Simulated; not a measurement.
What PBE and CCSD(T) cost for Li5Al2

Li5Al2 has 7 atoms, and is taken here with a charge of +1 and with spin multiplicity 1. A run at the CCSD(T)/def2-TZVPP level (179 basis functions) needed 17 s, on 4 threads of an Intel Xeon Platinum 8488C (Sapphire Rapids), building on an earlier run. Every run below took under a minute.

Neighbour distances: Al–Al 2.60 Å, Li–Al 2.61 to 2.98 Å, Li–Li 3.15 Å. Single points, run with an electronic-structure code. Settings: no search from other starts; started from an earlier run. Each one ran with 4 threads of an Intel Xeon Platinum 8488C (Sapphire Rapids).

Method     Basis                       Energy (hartree)  Correlation energy (hartree)  HOMO–LUMO gap (eV)  Wall time  Notes
PBE-D4     def2-TZVP (144 functions)   −521.94356        –                             0.61                1.0 s
r²SCAN-D4  def2-TZVP (144 functions)   −522.23571        –                             0.76                1.7 s
PBE0-D4    def2-TZVP (144 functions)   −521.99942        –                             1.77                1.1 s
CCSD(T)    def2-TZVPP (179 functions)  −521.35875        −0.44393                      –                   17 s       10 frozen orbitals

No ratio to PBE-D4/def2-TZVP is drawn for r²SCAN-D4/def2-TZVP, PBE0-D4/def2-TZVP or CCSD(T)/def2-TZVPP, because of different settings or a start from an earlier run.

The CCSD(T)/def2-TZVPP run was launched with:
    dft run in.yaml --threads 4 --pin off --events-out ev --progress --plain --max-ram 3916MiB

Times are wall-clock times, each measured once on a host shared with other jobs, which makes it rough. The times of the program are those of a development build of December 2026. The results hold for the settings shown, and need not be converged.
